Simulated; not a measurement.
How long does CCSD(T) take for C2H8BNO?

C2H8BNO has 13 atoms, and is taken here as neutral and with spin multiplicity 1. A run at the CCSD(T)/def2-TZVPP level (267 basis functions) needed 25 s, on 8 threads of an Intel Xeon 6975P-C (Granite Rapids). Every run below took under a minute.

Neighbour distances include: B–O 1.37 Å, C–N 1.44 Å, B–N 1.41 Å, O–H 0.96 Å. The geometry need not be a minimum. Single points, run with an electronic-structure code. Each run used 8 threads of an Intel Xeon 6975P-C (Granite Rapids).

Method     Basis                       Energy (hartree)  Correlation energy (hartree)  HOMO–LUMO gap (eV)  Wall time  Notes
LDA        def2-TZVPP (267 functions)  −233.99045        –                             –                   0.50 s
PBE-D4     def2-TZVPP (267 functions)  −235.72778        –                             –                   0.80 s
B97M-V     def2-TZVPP (267 functions)  −236.00490        –                             –                   2.1 s
r²SCAN-D4  def2-TZVPP (267 functions)  −235.89041        –                             –                   1.2 s
HF         STO-3G (33 functions)       −231.51183        –                             –                   0.10 s
B3LYP-D4   def2-TZVPP (267 functions)  −236.05372        –                             –                   0.95 s
PBE0-D4    def2-TZVPP (267 functions)  −235.75257        –                             7.68                0.90 s
ωB97M-V    def2-TZVPP (267 functions)  −235.91928        –                             –                   2.0 s
PBE-QIDH   def2-TZVPP (267 functions)  −235.71542        –                             –                   1.9 s      5 frozen orbitals
MP2        def2-QZVPP (525 functions)  −235.54601        −0.96956                      –                   8.0 s      5 frozen orbitals
RPA@PBE    def2-TZVPP (267 functions)  −235.99540        −1.48290                      –                   2.1 s      5 frozen orbitals
CCSD(T)    def2-TZVPP (267 functions)  −235.54768        −0.98281                      –                   25 s       5 frozen orbitals

On like hardware and at like settings, PBE-QIDH/def2-TZVPP took about 0.86 times as long as B97M-V/def2-TZVPP, RPA@PBE/def2-TZVPP about as long and CCSD(T)/def2-TZVPP about 11 times. A ratio under one can come from fewer iterations or a quieter host. No ratio to B97M-V/def2-TZVPP is drawn for B3LYP-D4/def2-TZVPP, PBE0-D4/def2-TZVPP or MP2/def2-QZVPP, because of different settings or a very short run.

The CCSD(T)/def2-TZVPP run was launched with:
    dft run in.yaml --threads 8 --pin off --events-out ev --progress --plain --max-ram 19148MiB

Times are wall-clock times, each measured once on a shared host, where other jobs can slow it. The program was a development build of December 2026, and later builds may differ in speed. Unless noted, its times include a search for a lower state from other starts. The results hold for the settings shown, and need not be converged.
